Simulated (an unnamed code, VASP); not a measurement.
# How long does r²SCAN take for BeCu2SnSe4?

The system is a crystal of composition BeCu2SnSe4. A relaxation of cell and atoms at the r²SCAN+rVV10 level (8 atoms, 6×6×6 k mesh) needed 1.8 min in the unnamed code, on 4 threads of an Arm Neoverse V2.

Starting cell: 8 atoms, space group I-42m, edges of 6.797 Å, angles of 132.3°, 132.3° and 69.8°, 21.08 Å³ per atom. Relaxation of cell and atoms, computed with the unnamed code. Further output: fields on a grid. Settings: plane waves to 500 eV with PAW; a 6×6×6 k mesh; no spin polarisation. r²SCAN+rVV10 took 1.8 min on 4 threads of an Arm Neoverse V2. Result: relaxed volume 21.22 Å³/atom, no gap.

The cell is the same as at the start above. Single point with forces and stress, computed with VASP 6.6.1. Settings: plane waves to 520 eV with PAW (Be, Cu, Se, Sn_d); a 6×6×6 k mesh; no spin polarisation; PBEsol. Result: no gap, pressure 0.2 GPa, largest force 0.022 eV/Å.

A busy host probably lengthened the run of PBEsol.

The r²SCAN+rVV10 run was launched with `dft run input.yaml --threads 4 --pin off --max-ram 4608MiB --backend cpu --events-out ev --progress --plain --runs-dir out`.

Each time is the wall time of a single run on a shared host, where other jobs can slow it. The times of the unnamed code are those of a development build of December 2026. The results hold for the settings shown, and need not be converged.
